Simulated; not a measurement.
The cost of calculations on C4H12OSi

C4H12OSi (SMILES CC[SiH](C)OC) has 18 atoms, and is taken here as neutral and with spin multiplicity 1. A run at the CCSD(T)/def2-SVP level (148 basis functions) needed 17 s, on 2 threads of an Intel Xeon 6975P-C (Granite Rapids). Every run below took under a minute.

Neighbour distances include: Si–O 1.69 Å, Si–C 1.88 to 1.89 Å, C–O 1.41 Å, C–C 1.54 Å. Single points, run with an electronic-structure code. Hardware for each run: 2 threads of an Intel Xeon 6975P-C (Granite Rapids).

Method   Basis                       Energy (hartree)  Correlation energy (hartree)  Wall time  Notes
MP2      def2-TZVPP (365 functions)  −523.48261        −1.07294                      11 s       10 frozen orbitals
CCSD(T)  def2-SVP (148 functions)    −523.00716        −0.96935                      17 s       10 frozen orbitals

No cost ratio is given, since the runs differ in settings.

Another geometry was used too. Neighbour distances include: Si–O 1.63 Å, Si–C 1.90 to 1.91 Å, C–O 1.40 Å, C–C 1.53 Å. Single point, run with an electronic-structure code. Settings: def2-SVP (148 functions); no search from other starts. r²SCAN-D4 took 1.7 s on 2 threads of an Intel Xeon 6975P-C (Granite Rapids). Result: energy −523.97534 hartree, HOMO–LUMO gap 7.71 eV.

The CCSD(T)/def2-SVP run was launched with:
    dft run input.yaml --threads 2 --pin off --max-ram 5220MiB --events-out events.jsonl --progress --plain --runs-dir runs

Times are wall-clock times, each measured once on a host shared with other jobs, which makes it rough. The times of the program are those of a development build of December 2026. Unless noted, its times include a search for a lower state from other starts. Results belong to these settings; their convergence is not shown here.
